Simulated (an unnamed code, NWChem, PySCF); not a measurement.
# CHClFN at 16 levels of theory: results, times and hardware

CHClFN (SMILES N=C(F)Cl) has 5 atoms, and is taken here as neutral and with spin multiplicity 1. A run at the CCSD(T)/def2-TZVPP level (149 basis functions) took 18 s in the unnamed code, on 2 threads of an Arm Neoverse V2.

Neighbour distances: C–Cl 1.73 Å, C–F 1.31 Å, C–N 1.24 Å, N–H 1.01 Å. Single points, run with the unnamed code. Hardware for each run: 2 threads of an Arm Neoverse V2.

| Method | Basis | Energy (hartree) | Correlation energy (hartree) | HOMO–LUMO gap (eV) | Dipole (D) | Wall time | Notes |
| --- | --- | --- | --- | --- | --- | --- | --- |
| BLYP-D4 | def2-TZVPP (149 functions) | −653.55964 | – | 5.91 | – | 1.0 s |  |
| revPBE-D4 | def2-TZVPP (149 functions) | −653.45530 | – | 5.97 | – | 1.1 s |  |
| B97M-V | def2-TZVPP (149 functions) | −653.41873 | – | 6.84 | – | 4.3 s |  |
| r²SCAN-D4 | def2-TZVPP (149 functions) | −653.46296 | – | 6.52 | 1.63 | 2.7 s | also forces |
| CAM-B3LYP-D4 | def2-TZVPP (149 functions) | −653.53319 | – | 11.26 | – | 1.6 s |  |
| HSE06-D4 | def2-TZVPP (149 functions) | −653.21623 | – | 7.81 | – | 1.4 s |  |
| PBE0-D4 | def2-TZVPP (149 functions) | −653.23250 | – | 8.60 | – | 1.4 s |  |
| B2PLYP | def2-TZVPP (149 functions) | −653.32689 | – | – | – | 2.4 s | 8 frozen orbitals |
| MP2 | def2-QZVPP (271 functions) | −652.79140 | −0.85963 | – | – | 6.5 s | 8 frozen orbitals |
| RPA@PBE | def2-TZVPP (149 functions) | −653.08548 | −1.22492 | – | – | 2.3 s | 8 frozen orbitals |
| CCSD(T) | def2-TZVPP (149 functions) | −652.75576 | −0.84513 | – | – | 18 s | 8 frozen orbitals |

At the same numerical settings on the same kind of machine, B2PLYP/def2-TZVPP took about 2.4 times as long as BLYP-D4/def2-TZVPP, RPA@PBE/def2-TZVPP about 2.3 times and CCSD(T)/def2-TZVPP about 18 times. No ratio to BLYP-D4/def2-TZVPP is drawn for r²SCAN-D4/def2-TZVPP or MP2/def2-QZVPP, since the runs differ in settings.

Neighbour distances: C–Cl 1.73 Å, C–F 1.31 Å, C–N 1.24 Å, N–H 1.01 Å. Single points with forces, run with PySCF 2.14.0. Settings: def2-SVP (65 functions). Each run used 1 thread of an Intel Xeon at 2.7 GHz.

| Method | Energy (hartree) | HOMO–LUMO gap (eV) | Dipole (D) |
| --- | --- | --- | --- |
| TPSS | −653.23287 | 6.27 | 1.59 |
| HF | −651.51335 | 16.58 | 2.11 |
| PBE0 | −652.83937 | 8.72 | 1.77 |

The geometry is the same as just above. Single points, run with NWChem 7.3.0.

| Method | Basis | Energy (hartree) | Correlation energy (hartree) | Dipole (D) | Hardware | Notes |
| --- | --- | --- | --- | --- | --- | --- |
| PBE-D3(0) | def2-SVP | −652.80611 | – | – | 1 thread, Intel Xeon Platinum 8488C (Sapphire Rapids) |  |
| r²SCAN | 3-21G | −650.03544 | – | – | 1 thread, Intel Xeon Platinum 8259CL (Cascade Lake) |  |
| PBE0 | pcseg-0 (42 functions) | −652.00788 | – | 1.98 | 1 thread, AMD EPYC 9R45 (Zen 5) | also forces |
| MP2 | 6-311++G(2d,2p) (126 functions) | −652.59539 | −0.70892 | – | 1 thread, AMD EPYC 7R43 (Zen 3) | 8 frozen orbitals; also forces |

No ratio to PBE-D3(0)/def2-SVP is drawn for r²SCAN/3-21G, PBE0/pcseg-0 or MP2/6-311++G(2d,2p), since the runs differ in hardware and settings.

The CCSD(T)/def2-TZVPP run was launched with `dft run in.yaml --threads 2 --pin off --events-out ev --progress --plain --max-ram 4352MiB`.

Times are wall-clock times, each measured once on a host shared with other jobs, which makes it rough. The unnamed code was a development build of December 2026, and later builds may differ in speed. Unless noted, its times include a search for a lower state from other starts. Results belong to these settings; their convergence is not shown here.
